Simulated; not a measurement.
SnH2: results and run times by method

SnH2 has 3 atoms, and is taken here as neutral and with spin multiplicity 5, which need not be its ground state. A run at the full CI/def2-SVP level (36 basis functions) finished in 21 s, on 1 thread of an Arm Neoverse V1. Every run below took under a minute.

Neighbour distances: Sn–H 1.72 Å. Single points, run with an electronic-structure code. Settings: core potential. Hardware for each run: 1 thread of an Arm Neoverse V1.

Method          Basis                      Energy (hartree)  Correlation energy (hartree)  Wall time  Notes
PBE             def2-SVP (36 functions)    −215.15695        –                             1.3 s      unrestricted
r²SCAN          def2-SVP (36 functions)    −215.24762        –                             3.1 s      unrestricted
HF              def2-SVP (36 functions)    −214.21452        –                             0.36 s     unrestricted
HSE06           def2-SVP (36 functions)    −215.16708        –                             1.4 s      unrestricted
PBE0            def2-SVP (36 functions)    −215.16829        –                             1.2 s      unrestricted
ωB97M-V         def2-SVP (36 functions)    −215.09070        –                             5.5 s      unrestricted
B2PLYP          def2-SVP (36 functions)    −214.86907        –                             1.2 s      9 frozen orbitals; unrestricted
MP2             def2-SVP (36 functions)    −214.26369        −0.04917                      0.36 s     9 frozen orbitals; unrestricted
RPA@PBE         def2-SVP (36 functions)    −214.32846        −0.12829                      2.1 s      9 frozen orbitals; unrestricted
SC-NEVPT2(6,6)  def2-mTZVP (42 functions)  −214.27162        –                             1.5 s      frozen core; restricted open-shell; also forces
CCSD(T)         def2-SVP (36 functions)    −214.28352        −0.06900                      0.75 s     9 frozen orbitals; unrestricted
CCSD(T)         def2-TZVPP (78 functions)  −214.31167        −0.08531                      13 s       9 frozen orbitals; unrestricted; also forces
CCSDT(Q)        def2-SVP (36 functions)    −214.28413        −0.06961                      2.9 s      9 frozen orbitals; unrestricted
full CI         def2-SVP (36 functions)    −214.28289        –                             21 s       9 frozen orbitals; restricted open-shell

No ratio to PBE/def2-SVP is drawn for the higher levels, because of different settings or searches for a lower state. CCSDT(Q)/def2-SVP lies 0.61 millihartree below CCSD(T)/def2-SVP.

The full CI/def2-SVP run was launched with:
    dft run in.yaml --threads 1 --pin off --events-out ev --progress --plain --max-ram 2393MiB

Times are wall-clock times, each measured once on a host shared with other jobs, which makes it rough. The times of the program are those of a development build of December 2026. Unless noted, its times include a search for a lower state from other starts. The results hold for the settings shown, and need not be converged.
